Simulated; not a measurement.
# What PBE and PBE0 cost for C3Si4

C3Si4 has 7 atoms, and is taken here as neutral and with spin multiplicity 3, which need not be its ground state. A run at the PBE0-D4/def2-TZVP level (241 basis functions) finished in 2.0 min, on 4 threads of an Arm Neoverse V1. Every run below took under five minutes.

Neighbour distances: Si–Si 2.23 to 2.62 Å, Si–C 1.77 to 2.08 Å, C–C 1.31 to 1.35 Å. Single points, computed with an electronic-structure code. Settings: def2-TZVP (241 functions); unrestricted; no search from other starts. Hardware for each run: 4 threads of an Arm Neoverse V1.
- PBE-D4 (started from an earlier run): 15 s; energy −1271.41183 hartree
- r²SCAN-D4 (started from an earlier run): 36 s; energy −1271.94294 hartree
- PBE0-D4: 2.0 min; energy −1271.49032 hartree

No ratio to PBE-D4 is drawn for r²SCAN-D4 or PBE0-D4, because of different settings or a start from an earlier run.

The PBE0-D4 run was launched with `dft run in.yaml --threads 4 --pin off --events-out ev --progress --plain --max-ram 4787MiB`.

Each time is the wall time of a single run on a shared host, where other jobs can slow it. The program was a development build of December 2026, and later builds may differ in speed. Results belong to these settings; their convergence is not shown here.
